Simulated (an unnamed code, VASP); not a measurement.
InF3: results and run times by method

The system is a crystal of composition InF3. A relaxation of cell and atoms at the r²SCAN+rVV10 level (8 atoms, 6×6×8 k mesh) finished in 71 s in the unnamed code, on 4 threads of an AMD EPYC 7B13 (Zen 3).

Starting cell: 8 atoms, space group P6_3/mmc, edges of 7.870, 7.870 and 3.001 Å, angles of 90°, 90° and 120°, 20.12 Å³ per atom. Relaxation of cell and atoms, run with the unnamed code. Further output: fields on a grid. Settings: plane waves to 500 eV with PAW; a 6×6×8 k mesh; no spin polarisation. r²SCAN+rVV10 took 71 s on 4 threads of an AMD EPYC 7B13 (Zen 3). Result: relaxed volume 14.72 Å³/atom, gap 4.33 eV.

The cell is the same as at the start above. Single point with forces and stress, run with VASP 6.6.1. Settings: plane waves to 600 eV with PAW (F, In_d); a 6×6×6 k mesh; no spin polarisation; PBEsol. Result: gap 4.31 eV, pressure 0.3 GPa, largest force 0.082 eV/Å.

The r²SCAN+rVV10 run was launched with:
    dft run input.yaml --threads 4 --pin off --max-ram 4608MiB --backend cpu --events-out ev --progress --plain --runs-dir out

Each time is the wall time of a single run on a host shared with other jobs, which makes it rough. The times of the unnamed code are those of a development build of December 2026. Gaps are read on the k mesh, which can miss the band edges. Results belong to these settings; their convergence is not shown here.
